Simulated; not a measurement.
# Timings for H2S2O2: PBE, CCSD(T) and more

H2S2O2 (SMILES O=S=O.S) has 6 atoms, and is taken here as neutral and with spin multiplicity 1. A run at the CCSD(T)/def2-TZVPPD level (216 basis functions) finished in 18 s, on 4 threads of an Intel Xeon 6975P-C (Granite Rapids). Every run below took under a minute.

Neighbour distances: S–O 1.43 Å, S–H 1.34 Å. No bond of normal length joins H2S and SO2, which come within 3.18 Å. Single points, run with an electronic-structure code. Hardware for each run: 4 threads of an Intel Xeon 6975P-C (Granite Rapids).

| Method | Basis | Energy (hartree) | Correlation energy (hartree) | HOMO–LUMO gap (eV) | Wall time | Notes |
| --- | --- | --- | --- | --- | --- | --- |
| BLYP-D4 | def2-TZVPPD (216 functions) | −948.12346 | – | – | 0.95 s |  |
| PBE-D4 | def2-TZVPPD (216 functions) | −947.64329 | – | – | 0.95 s |  |
| B97M-V | def2-TZVPPD (216 functions) | −947.87005 | – | – | 2.5 s |  |
| r²SCAN-D4 | def2-TZVPPD (216 functions) | −948.00007 | – | – | 1.4 s |  |
| HF | STO-3G (30 functions) | −934.91705 | – | – | 0.10 s |  |
| B3LYP-D4 | def2-TZVPPD (216 functions) | −948.16356 | – | – | 1.3 s |  |
| PBE0-D4 | def2-TZVPPD (216 functions) | −947.68609 | – | 5.10 | 1.2 s |  |
| ωB97M-V | def2-TZVPPD (216 functions) | −948.03773 | – | – | 2.8 s |  |
| B2PLYP | def2-TZVPPD (216 functions) | −947.78017 | – | – | 2.2 s | 12 frozen orbitals |
| MP2 | def2-QZVPPD (356 functions) | −946.96511 | −0.92163 | – | 6.5 s | 12 frozen orbitals |
| CCSD(T) | def2-TZVPPD (216 functions) | −946.92832 | −0.91488 | – | 18 s | 12 frozen orbitals |

At the same numerical settings on the same kind of machine, ωB97M-V/def2-TZVPPD took about 1.1 times as long as B97M-V/def2-TZVPPD, B2PLYP/def2-TZVPPD about 0.89 times and CCSD(T)/def2-TZVPPD about 7.3 times. A ratio under one can come from fewer iterations or a quieter host. No ratio to B97M-V/def2-TZVPPD is drawn for MP2/def2-QZVPPD, since the runs differ in settings.

The CCSD(T)/def2-TZVPPD run was launched with `dft run in.yaml --threads 4 --pin off --events-out ev --progress --plain --max-ram 9574MiB`.

Each time is the wall time of a single run on a host shared with other jobs, which makes it rough. The times of the program are those of a development build of December 2026. Unless noted, its times include a search for a lower state from other starts. The results hold for the settings shown, and need not be converged.
